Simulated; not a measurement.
# What HF and r²SCAN cost for CH8GeSSi

CH8GeSSi (SMILES [CH3][GeH]=[SH][SiH3]) has 12 atoms, and is taken here as neutral and with spin multiplicity 1. A run at the r²SCAN-D4/def2-SVP level (122 basis functions) needed 2.9 s, on 2 threads of an Arm Neoverse V1. Every run below took under ten seconds.

Neighbour distances include: Ge–S 2.68 Å, Ge–C 2.04 Å, Si–S 2.18 Å, Ge–H 1.64 Å. Single points, computed with an electronic-structure code. Each run used 2 threads of an Arm Neoverse V1.

| Method | Basis | Energy (hartree) | Wall time | Notes |
| --- | --- | --- | --- | --- |
| r²SCAN-D4 | def2-SVP (122 functions) | −2806.98787 | 2.9 s | no search from other starts |
| HF | STO-3G (49 functions) | −2772.55442 | 0.30 s |  |

No ratio is drawn from the two times, since the runs differ in settings.

The r²SCAN-D4/def2-SVP run was launched with `dft run input.yaml --threads 2 --pin off --max-ram 4350MiB --events-out events.jsonl --progress --plain --runs-dir runs`.

Each time is the wall time of a single run on a host shared with other jobs, which makes it rough. The program was a development build of December 2026, and later builds may differ in speed. Unless noted, its times include a search for a lower state from other starts. Results belong to these settings; their convergence is not shown here.
